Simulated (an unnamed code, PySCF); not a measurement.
# How long does CCSD(T) take for C6H10B2?

C6H10B2 (SMILES CCC1=CBC=CB1) has 18 atoms, and is taken here as neutral and with spin multiplicity 1. A run at the CCSD(T)/def2-SVP level (162 basis functions) took 52 s in the unnamed code, on 4 threads of an Arm Neoverse V2.

Neighbour distances: C–C 1.35 to 1.53 Å, B–C 1.54 to 1.56 Å, C–H 1.09 Å, B–H 1.17 Å. NMR calculations, run with PySCF 2.14.0 (with in-house routines). Settings: density fitting. Each run used 1 thread of an Intel Xeon at 2.7 GHz.

| Method | Basis | Mean C shielding (ppm) | Mean H shielding (ppm) | HOMO–LUMO gap (eV) | Notes |
| --- | --- | --- | --- | --- | --- |
| PW91 | 6-311G** (204 functions) | 58.1 | 27.56 | 2.04 |  |
| PBE0 | pcSseg-1 (186 functions) | 60.1 | 27.35 | 3.97 | also field gradients, a triplet excitation and fields on a grid |

Another geometry was used too. Neighbour distances: C–C 1.35 to 1.53 Å, B–C 1.56 to 1.57 Å, C–H 1.10 to 1.11 Å, B–H 1.21 Å. Single points, computed with the unnamed code. Each one ran with 4 threads of an Arm Neoverse V2.

| Method | Basis | Energy (hartree) | Correlation energy (hartree) | Wall time | Notes |
| --- | --- | --- | --- | --- | --- |
| MP2 | def2-TZVPP (388 functions) | −283.62435 | −1.15883 | 13 s | 8 frozen orbitals |
| CCSD(T) | def2-SVP (162 functions) | −283.23805 | −1.07612 | 52 s | 8 frozen orbitals |

No cost ratio is given, since the runs differ in settings.

Neighbour distances: C–C 1.35 to 1.53 Å, B–C 1.54 to 1.56 Å, C–H 1.09 Å, B–H 1.17 Å. Single point, run with the unnamed code. Settings: def2-SVP (162 functions); no search from other starts. r²SCAN-D4 took 2.5 s on 4 threads of an Arm Neoverse V2. Result: energy −283.91547 hartree.

The CCSD(T)/def2-SVP run was launched with `dft run input.yaml --threads 4 --pin off --max-ram 7830MiB --events-out events.jsonl --progress --plain --runs-dir runs`.

Times are wall-clock times, each measured once on a host shared with other jobs, which makes it rough. The times of the unnamed code are those of a development build of December 2026. Unless noted, its times include a search for a lower state from other starts. The results hold for the settings shown, and need not be converged.
